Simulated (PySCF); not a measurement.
# The cost of calculations on LaBr2

LaBr2 has 3 atoms, and is taken here as neutral and with spin multiplicity 1. A run at the B3LYP level (95 basis functions) needed 4.8 s in PySCF, on 2 threads of an Arm Neoverse V1, building on an earlier run. Every run below took under ten seconds.

Neighbour distances: La–Br 2.88 Å. Single points with forces, computed with PySCF 2.14.0. Settings: La lcecp-0-SVP with ECP47, Br def2-SVP (95 functions); density fitting; one f electron in the core, outside the multiplicity; started from an earlier run. Hardware for each run: 2 threads of an Arm Neoverse V1.

| Method | Energy (hartree) | HOMO–LUMO gap (eV) | Dipole (D) | Wall time |
| --- | --- | --- | --- | --- |
| B3LYP | −5174.01727 | 4.53 | 5.94 | 4.8 s |
| ωB97X | −5174.01458 | 8.94 | 6.34 | 7.3 s |

No ratio is drawn from the two times, because of a start from an earlier run.

The B3LYP run was launched with `OMP_NUM_THREADS=2 python run.py`.

Each time is the wall time of a single run on a shared host, where other jobs can slow it. The results hold for the settings shown, and need not be converged.
